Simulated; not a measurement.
# Li2S: results and run times by method

Li2S has 3 atoms, and is taken here with a charge of −1 and with spin multiplicity 2. A run at the CCSD(T)/def2-TZVPPD level (95 basis functions) needed 1.9 s, on 4 threads of an Arm Neoverse V1, building on an earlier run. Every run below took under ten seconds.

Neighbour distances: Li–S 2.15 Å, Li–Li 2.86 Å. Single points, run with an electronic-structure code. Settings: unrestricted; no search from other starts. Each run used 4 threads of an Arm Neoverse V1.

| Method | Basis | Energy (hartree) | Correlation energy (hartree) | Wall time | Notes |
| --- | --- | --- | --- | --- | --- |
| BLYP-D4 | def2-TZVPD (80 functions) | −413.32820 | – | 0.70 s | started from an earlier run |
| PBE-D4 | def2-TZVPD (80 functions) | −413.11654 | – | 0.65 s | started from an earlier run |
| B97M-V | def2-TZVPD (80 functions) | −413.27542 | – | 3.0 s | started from an earlier run |
| r²SCAN-D4 | def2-TZVPD (80 functions) | −413.29405 | – | 1.6 s | started from an earlier run |
| HF | def2-TZVPD (80 functions) | −412.51719 | – | 0.25 s | started from an earlier run |
| B3LYP-D4 | 6-31G (31 functions) | −413.31317 | – | 0.55 s |  |
| PBE0-D3(BJ) | def2-TZVPP (80 functions) | −413.14833 | – | 0.70 s | also forces |
| ωB97X-V | def2-TZVPD (80 functions) | −413.24942 | – | 3.0 s | started from an earlier run |
| PBE-QIDH | def2-TZVPD (80 functions) | −413.06993 | – | 1.1 s | 5 frozen orbitals; started from an earlier run |
| MP2 | def2-TZVPD (80 functions) | −412.77853 | −0.26133 | 0.25 s | 5 frozen orbitals; started from an earlier run |
| RPA@PBE | def2-TZVPD (80 functions) | −412.97901 | −0.48205 | 0.85 s | 5 frozen orbitals; started from an earlier run |
| CCSD(T) | def2-TZVPPD (95 functions) | −412.82027 | −0.30209 | 1.9 s | 5 frozen orbitals; started from an earlier run |

No ratio to PBE-D4/def2-TZVPD is drawn for the higher levels, because of different settings or a start from an earlier run. The highest filled level lies above zero in at least one run, where the extra charge is then held only by the finite basis.

The CCSD(T)/def2-TZVPPD run was launched with `dft run in.yaml --threads 4 --pin off --events-out ev --progress --plain --max-ram 3916MiB`.

Each time is the wall time of a single run on a shared host, where other jobs can slow it. The times of the program are those of a development build of December 2026. The results hold for the settings shown, and need not be converged.
